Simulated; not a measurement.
# Timings for C10H12B2Ru: PBE, MP2 and more

C10H12B2Ru has 25 atoms, and is taken here as neutral and with spin multiplicity 3, which need not be its ground state. A run at the MP2/def2-SVP level (259 basis functions) finished in 28 s, on 4 threads of an Arm Neoverse V2, building on an earlier run. Every run below took under a minute.

Neighbour distances include: Ru–C 2.16 to 2.51 Å, Ru–B 2.50 Å, C–C 1.41 to 1.47 Å, B–C 1.54 Å. Single points, run with an electronic-structure code. Settings: unrestricted; no search from other starts. Hardware for each run: 4 threads of an Arm Neoverse V2.

| Method | Basis | Energy (hartree) | Correlation energy (hartree) | Wall time | Notes |
| --- | --- | --- | --- | --- | --- |
| PBE-D4 | def2-SVP (259 functions) | −531.99913 | – | 14 s | core potential; started from an earlier run |
| r²SCAN-D4 | def2-SVP (259 functions) | −532.31585 | – | 29 s | core potential; started from an earlier run |
| HF | STO-3G (99 functions) | −4827.46435 | – | 5.5 s |  |
| B3LYP-D4 | def2-SVP (259 functions) | −532.59033 | – | 29 s | core potential; started from an earlier run |
| BHLYP-D4 | def2-SVP (259 functions) | −532.12696 | – | 34 s | core potential; started from an earlier run |
| PBE0-D4 | def2-SVP (259 functions) | −532.00640 | – | 30 s | core potential; started from an earlier run |
| MP2 | def2-SVP (259 functions) | −530.68028 | −1.96416 | 28 s | 12 frozen orbitals; core potential; started from an earlier run |

No ratio to PBE-D4/def2-SVP is drawn for the higher levels, because of a start from an earlier run. ⟨S²⟩ of the unrestricted determinant reaches 2.35, against 2.00 for a pure spin state.

The MP2/def2-SVP run was launched with `dft run in.yaml --threads 4 --pin off --events-out ev --progress --plain --max-ram 6963MiB`.

Times are wall-clock times, each measured once on a host shared with other jobs, which makes it rough. The program was a development build of December 2026, and later builds may differ in speed. Results belong to these settings; their convergence is not shown here.
